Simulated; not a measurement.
# K8Ta7CdO24: results and run times by method

The system is a supercell of composition K8Ta7CdO24. A run at the HSE06 level (40 atoms, 1×1×1 shifted k mesh) finished in 13 s, on one NVIDIA GB200 GPU and 8 threads of an Arm Neoverse V2. Every run below took under a minute.

Cell: 40 atoms, edges of 7.971 Å, angles of 90°, 12.66 Å³ per atom. Single points with forces, populations and analysis of states, computed with an electronic-structure code. Settings: a 1×1×1 shifted k mesh; spin-polarised; symmetry off; total moment held. Each run used one NVIDIA GB200 GPU and 8 threads of an Arm Neoverse V2.
- r²SCAN (plane waves to 500 eV with PAW): 5.6 s; gap 0.08 eV, largest force 0.098 eV/Å, net moment 1.00 μB
- HSE06 (plane waves to 420 eV with PAW): 13 s; gap 0.41 eV, largest force 0.316 eV/Å, net moment 1.00 μB

No ratio is drawn from the two times, since the runs differ in settings. At one k point in this cell, the results of HSE06 may be off.

The HSE06 run was launched with `dft run in.yaml --threads 8 --pin off --max-ram 118750MiB --runs-dir r --events-out ev --progress --plain --backend cuda --devices 0, --max-vram 170GiB`.

Each time is the wall time of a single run on a shared host, where other jobs can slow it. Other jobs may have used the GPU too. The times of the program are those of a development build of December 2026. With spin, its times can include a search for a lower state. Gaps lie between the cell's highest filled and lowest empty level on the k mesh. The 1×1×1 mesh is coarse, and a denser one would cost more. The results hold for the settings shown, and need not be converged.
